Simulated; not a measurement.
# Timings for Zn16Si16P32O: r²SCAN and HSE06

The system is a supercell of composition Zn16Si16P32O with a charge of +1 per cell. A run at the HSE06 level (65 atoms, 1×1×1 shifted k mesh) finished in 39 s, on one NVIDIA GB200 GPU and 8 threads of an Arm Neoverse V2. Every run below took under a minute.

Cell: 65 atoms, edges of 10.705, 10.705 and 10.445 Å, angles of 90°, 18.41 Å³ per atom. Single points with forces, populations and analysis of states, run with an electronic-structure code. Settings: a 1×1×1 shifted k mesh; spin-polarised; symmetry off. Hardware for each run: one NVIDIA GB200 GPU and 8 threads of an Arm Neoverse V2.

| Method | Basis | Gap (eV) | Largest force (eV/Å) | Net moment (μB) | Wall time |
| --- | --- | --- | --- | --- | --- |
| r²SCAN | PAW, 500 eV | 0.08 | 0.496 | 0.96 | 5.8 s |
| HSE06 | PAW, 420 eV | 0.27 | 0.798 | 1.00 | 39 s |

No ratio is drawn from the two times, since the runs differ in settings. At one k point in this cell, the results of HSE06 may be off.

The HSE06 run was launched with `dft run in.yaml --threads 8 --pin off --max-ram 118750MiB --runs-dir r --events-out ev --progress --plain --backend cuda --devices 0, --max-vram 170GiB`.

Each time is the wall time of a single run on a shared host, where other jobs can slow it. Other jobs may have used the GPU too. The program was a development build of December 2026, and later builds may differ in speed. With spin, its times can include a search for a lower state. Gaps lie between the cell's highest filled and lowest empty level on the k mesh. The results hold for the settings shown, and need not be converged.
